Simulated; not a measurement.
# CH4FNO at 3 levels of theory: results, times and hardware

CH4FNO (SMILES NOCF) has 8 atoms, and is taken here as neutral and with spin multiplicity 1. A run at the CCSD(T)/def2-TZVP level (148 basis functions) finished in 74 s, on 1 thread of an Intel Xeon at 2.5 GHz (Skylake/Cascade Lake).

Neighbour distances include: C–F 1.38 Å, N–O 1.44 Å, C–O 1.37 Å, N–H 1.02 Å. Single points, computed with an electronic-structure code. Each run used 1 thread of an Intel Xeon at 2.5 GHz (Skylake/Cascade Lake).
- r²SCAN-D4 (def2-SVP, 76 functions; no search from other starts): 2.9 s; energy −269.91843 hartree
- HF (STO-3G, 24 functions): 0.35 s; energy −265.29610 hartree

No cost ratio is given, since the runs differ in settings.

Another geometry was used too. Neighbour distances include: C–F 1.39 Å, N–O 1.45 Å, C–O 1.38 Å, N–H 1.02 Å. Single point, run with an electronic-structure code. Settings: def2-TZVP (148 functions). CCSD(T) (4 frozen orbitals) took 74 s on 1 thread of an Intel Xeon at 2.5 GHz (Skylake/Cascade Lake). Result: energy −269.90437 hartree, correlation energy −0.91405 hartree.

The CCSD(T)/def2-TZVP run was launched with `dft run input.yaml --threads 1 --pin off --max-ram 2610MiB --events-out events.jsonl --progress --plain --runs-dir runs`.

Times are wall-clock times, each measured once on a host shared with other jobs, which makes it rough. The program was a development build of December 2026, and later builds may differ in speed. Unless noted, its times include a search for a lower state from other starts. Results belong to these settings; their convergence is not shown here.
